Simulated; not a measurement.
# How long does r²SCAN take for C2H7BGa?

C2H7BGa (SMILES B[CH2][Ga+][CH3]) has 11 atoms, and is taken here with a charge of +1 and with spin multiplicity 1. A run at the r²SCAN-D4/def2-SVP level (109 basis functions) took 1.7 s, on 2 threads of an Arm Neoverse V2. Every run below took under ten seconds.

Neighbour distances: Ga–C 2.07 to 2.08 Å, B–C 1.57 Å, C–H 1.09 to 1.10 Å, B–H 1.17 Å. Single points, computed with an electronic-structure code. Hardware for each run: 2 threads of an Arm Neoverse V2.

| Method | Basis | Energy (hartree) | Wall time | Notes |
| --- | --- | --- | --- | --- |
| r²SCAN-D4 | def2-SVP (109 functions) | −2029.42778 | 1.7 s | no search from other starts |
| HF | STO-3G (40 functions) | −2003.93234 | 0.18 s |  |

No ratio is drawn from the two times, since the runs differ in settings.

The r²SCAN-D4/def2-SVP run was launched with `dft run input.yaml --threads 2 --pin off --max-ram 4350MiB --events-out events.jsonl --progress --plain --runs-dir runs`.

Times are wall-clock times, each measured once on a host shared with other jobs, which makes it rough. The times of the program are those of a development build of December 2026. Unless noted, its times include a search for a lower state from other starts. Results belong to these settings; their convergence is not shown here.
